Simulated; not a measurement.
# The cost of calculations on Na2HgO2

The system is a crystal of composition Na2HgO2. A run at the r²SCAN level (5 atoms, 12×12×12 k mesh) took 15 s, on 1 thread of an AMD EPYC 9R45 (Zen 5), building on an earlier run. Every run below took under a minute.

Cell: 5 atoms, space group I4/mmm, edges of 7.152 Å, angles of 151.9°, 151.9° and 40.1°, 16.17 Å³ per atom. Single points, run with an electronic-structure code. Settings: a 12×12×12 k mesh; no spin polarisation. Each run used 1 thread of an AMD EPYC 9R45 (Zen 5).
- PBE (plane waves to 420 eV with PAW; also forces, stress, bands on a path, DOS, Bader charges, populations and fields on a grid): 56 s; gap 1.79 eV, pressure 0.0 GPa, largest force 0.001 eV/Å
- PBEsol (plane waves to 420 eV with PAW; also forces, stress, bands on a path, DOS, Bader charges and populations): 56 s; gap 1.72 eV, pressure −2.8 GPa, largest force 0.321 eV/Å
- r²SCAN (plane waves to 500 eV with PAW; started from an earlier run; also analysis of states): 15 s; gap 2.19 eV

No ratio to PBE is drawn for r²SCAN, since the runs differ in settings.

The r²SCAN run was launched with `dft run input.yaml --threads 1 --pin off --max-ram 2560MiB --backend cpu --events-out ev --progress --plain --runs-dir out`.

Each time is the wall time of a single run on a host shared with other jobs, which makes it rough. The program was a development build of December 2026, and later builds may differ in speed. Gaps are read on the k mesh, which can miss the band edges. The results hold for the settings shown, and need not be converged.
